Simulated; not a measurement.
# C3H4CuFN2: results and run times by method

C3H4CuFN2 has 11 atoms, and is taken here as neutral and with spin multiplicity 1. A run at the CCSD(T)/def2-SVP level (135 basis functions) took 2.5 s, on one NVIDIA H100 GPU and 2 threads of an AMD EPYC 7R13 (Zen 3), building on an earlier run. Every run below took under a minute.

Neighbour distances include: Cu–F 1.76 Å, Cu–C 1.86 Å, C–N 1.35 to 1.38 Å, C–C 1.36 Å. Single points, run with an electronic-structure code. Settings: no search from other starts.

| Method | Basis | Energy (hartree) | Correlation energy (hartree) | HOMO–LUMO gap (eV) | Dipole (D) | Wall time | Hardware | Notes |
| --- | --- | --- | --- | --- | --- | --- | --- | --- |
| PBE-D4 | def2-TZVP (255 functions) | −1966.18569 | – | 3.45 | – | 4.5 s | 2 threads, AMD EPYC 7R13 (Zen 3) | started from an earlier run |
| revPBE-D4 | def2-TZVP (255 functions) | −1966.61737 | – | 3.44 | – | 4.3 s | 2 threads, AMD EPYC 7R13 (Zen 3) | started from an earlier run |
| r²SCAN-D4 | def2-TZVP (255 functions) | −1966.60393 | – | 3.67 | 9.84 | 11 s | 2 threads, AMD EPYC 7R13 (Zen 3) | started from an earlier run; also forces |
| HF | STO-3G (52 functions) | −1940.18343 | – | 7.11 | – | 1.5 s | 2 threads, AMD EPYC 7R13 (Zen 3) |  |
| PBE0-D4 | def2-TZVP (255 functions) | −1966.17798 | – | 5.67 | – | 8.0 s | 2 threads, AMD EPYC 7R13 (Zen 3) | started from an earlier run |
| r²SCANh-D4 | def2-TZVP (255 functions) | −1966.55940 | – | 4.53 | – | 13 s | 2 threads, AMD EPYC 7R13 (Zen 3) | started from an earlier run |
| B2PLYP | def2-TZVP (255 functions) | −1966.23709 | – | – | – | 15 s | 2 threads, AMD EPYC 7R13 (Zen 3) | 15 frozen orbitals; started from an earlier run |
| MP2 | def2-TZVP (255 functions) | −1964.93364 | −1.59205 | – | – | 7.5 s | 2 threads, AMD EPYC 7R13 (Zen 3) | 15 frozen orbitals; started from an earlier run |
| RPA@PBE | def2-TZVP (255 functions) | −1965.50697 | −2.28001 | – | – | 11 s | 2 threads, AMD EPYC 7R13 (Zen 3) | 15 frozen orbitals; started from an earlier run |
| CCSD(T) | def2-SVP (135 functions) | −1964.00553 | −1.27557 | – | – | 2.5 s | 1 × NVIDIA H100 + 2 threads, AMD EPYC 7R13 (Zen 3) | 15 frozen orbitals; started from an earlier run |

No ratio to PBE-D4/def2-TZVP is drawn for the higher levels, because of different hardware or settings or a start from an earlier run.

The CCSD(T)/def2-SVP run was launched with `dft run in.yaml --threads 2 --pin off --events-out ev --progress --plain --max-ram 22528MiB --backend cuda --devices 0, --max-vram 18GiB`.

Times are wall-clock times, each measured once on a shared host, where other jobs can slow it. Other jobs may have used the GPU too. The program was a development build of December 2026, and later builds may differ in speed. The results hold for the settings shown, and need not be converged.
